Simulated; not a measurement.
# Timings for VI3: PBE, r²SCAN and more

The system is a crystal of composition VI3. A relaxation of cell and atoms at the r²SCAN level (8 atoms, 6×6×10 k mesh) needed 10 min, on 4 threads of an Intel Xeon Platinum 8259CL (Cascade Lake).

Starting cell: 8 atoms, space group P6_3/mmc, edges of 10.631, 10.631 and 3.670 Å, angles of 90°, 90° and 120°, 44.91 Å³ per atom. Relaxations of cell and atoms, run with an electronic-structure code. Further output: populations. Settings: a 6×6×10 k mesh; spin-polarised.

| Method | Basis | Relaxed volume (Å³/atom) | Gap (eV) | Net moment (μB) | Wall time | Hardware | Notes |
| --- | --- | --- | --- | --- | --- | --- | --- |
| PBE-D3(BJ) | PAW, 420 eV | 38.77 | none | 4.00 | 26 min | 1 thread, Arm Neoverse V1 |  |
| PBEsol | PAW, 420 eV | 40.54 | none | 4.00 | 6.9 min | 2 threads, Intel Xeon 6975P-C (Granite Rapids) | also fields on a grid |
| r²SCAN | PAW, 500 eV | 44.94 | none | 4.00 | 10 min | 4 threads, Intel Xeon Platinum 8259CL (Cascade Lake) | also fields on a grid |

No ratio to PBE-D3(BJ) is drawn for r²SCAN, since the runs differ in hardware and settings.

The r²SCAN run was launched with `dft run input.yaml --threads 4 --pin off --max-ram 10240MiB --backend cpu --events-out ev --progress --plain --runs-dir out`.

Times are wall-clock times, each measured once on a shared host, where other jobs can slow it. The program was a development build of December 2026, and later builds may differ in speed. With spin, its times can include a search for a lower state. Some runs may not have reached the lowest state. Results belong to these settings; their convergence is not shown here.
